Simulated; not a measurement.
# Timings for C2H6OSn: PBE, CCSD(T) and more

C2H6OSn (SMILES [CH3][SnH2][CH]=O) has 10 atoms, and is taken here as neutral and with spin multiplicity 1. A run at the CCSD(T)/def2-TZVPP level (227 basis functions) took 2.4 min, on 4 threads of an Arm Neoverse V2.

Neighbour distances: Sn–C 2.13 to 2.21 Å, C–O 1.20 Å, Sn–H 1.71 Å, C–H 1.09 to 1.12 Å. Single points, run with an electronic-structure code. Settings: core potential. Each run used 4 threads of an Arm Neoverse V2.

| Method | Basis | Energy (hartree) | Correlation energy (hartree) | HOMO–LUMO gap (eV) | Dipole (D) | Wall time | Notes |
| --- | --- | --- | --- | --- | --- | --- | --- |
| PBE-D4 | def2-TZVPP (227 functions) | −369.17483 | – | 2.81 | 1.38 | 2.1 s | also forces |
| r²SCAN-D4 | def2-TZVPP (227 functions) | −369.35613 | – | 3.25 | 1.52 | 3.8 s | also forces |
| PBE0-D4 | def2-TZVPP (227 functions) | −369.19157 | – | 5.29 | – | 2.4 s |  |
| ωB97M-V | def2-TZVPP (227 functions) | −369.24256 | – | 9.75 | 1.76 | 9.5 s | also forces |
| ωB97X-V | def2-TZVPP (227 functions) | −369.29508 | – | 9.95 | – | 6.5 s |  |
| B2PLYP | def2-TZVPP (227 functions) | −369.02793 | – | – | – | 4.6 s | 7 frozen orbitals |
| MP2 | def2-QZVPP (433 functions) | −368.61980 | −1.15361 | – | – | 17 s | 7 frozen orbitals |
| CCSD(T) | def2-TZVPP (227 functions) | −368.41835 | −0.96109 | – | – | 2.4 min | 7 frozen orbitals |

At the same numerical settings on the same kind of machine, r²SCAN-D4/def2-TZVPP took about 1.8 times as long as PBE-D4/def2-TZVPP, and ωB97M-V/def2-TZVPP about 4.6 times. No ratio to PBE-D4/def2-TZVPP is drawn for the other higher levels, since the runs differ in settings.

The CCSD(T)/def2-TZVPP run was launched with `dft run in.yaml --threads 4 --pin off --events-out ev --progress --plain --max-ram 10444MiB`.

Times are wall-clock times, each measured once on a shared host, where other jobs can slow it. The program was a development build of December 2026, and later builds may differ in speed. Unless noted, its times include a search for a lower state from other starts. The results hold for the settings shown, and need not be converged.
